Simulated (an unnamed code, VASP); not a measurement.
# What HSE06 cost for Cs8BSn7I24

The system is a supercell of composition Cs8BSn7I24. A run at the HSE06 level (40 atoms, 1×1×1 shifted k mesh) finished in 1.7 min in the unnamed code, on one NVIDIA H100 GPU and 4 threads of an AMD EPYC 7R13 (Zen 3).

Cell: 40 atoms, edges of 12.314 Å, angles of 90°, 46.69 Å³ per atom. Single points with forces, populations and analysis of states, computed with the unnamed code. Settings: a 1×1×1 shifted k mesh; spin-polarised; symmetry off.

| Method | Basis | Gap (eV) | Largest force (eV/Å) | Net moment (μB) | Wall time | Hardware | Notes |
| --- | --- | --- | --- | --- | --- | --- | --- |
| r²SCAN | PAW, 500 eV | 1.58 | 0.236 | 1.00 | 5.6 min | 4 threads, AMD EPYC 7R13 (Zen 3) | also fields on a grid |
| HSE06 | PAW, 420 eV | – | 0.086 | – | 1.7 min | 1 × NVIDIA H100 + 4 threads, AMD EPYC 7R13 (Zen 3) |  |

No ratio is drawn from the two times, since the runs differ in hardware and settings. At one k point in this cell, the results of HSE06 may be off.

Cell: 40 atoms, edges of 12.314 Å, angles of 90°, 46.69 Å³ per atom. Its atoms' positions may differ from those above. Single point with forces, stress, populations and fields on a grid, run with VASP 6.6.1. Settings: plane waves to 420 eV with PAW (B, Cs_sv, I, Sn_d); a 1×1×1 shifted k mesh; spin-polarised; symmetry off. PBEsol result: gap 0.89 eV, pressure −0.5 GPa, largest force 0.047 eV/Å, net moment 1.00 μB.

The HSE06 run was launched with `dft run in.yaml --threads 4 --pin off --max-ram 42750MiB --runs-dir r --events-out ev --progress --plain --backend cuda --devices 0, --max-vram 37GiB`.

Each time is the wall time of a single run on a host shared with other jobs, which makes it rough. Other jobs may have used the GPU too. The times of the unnamed code are those of a development build of December 2026. With spin, its times can include a search for a lower state. Gaps lie between the cell's highest filled and lowest empty level on the k mesh. The results hold for the settings shown, and need not be converged.
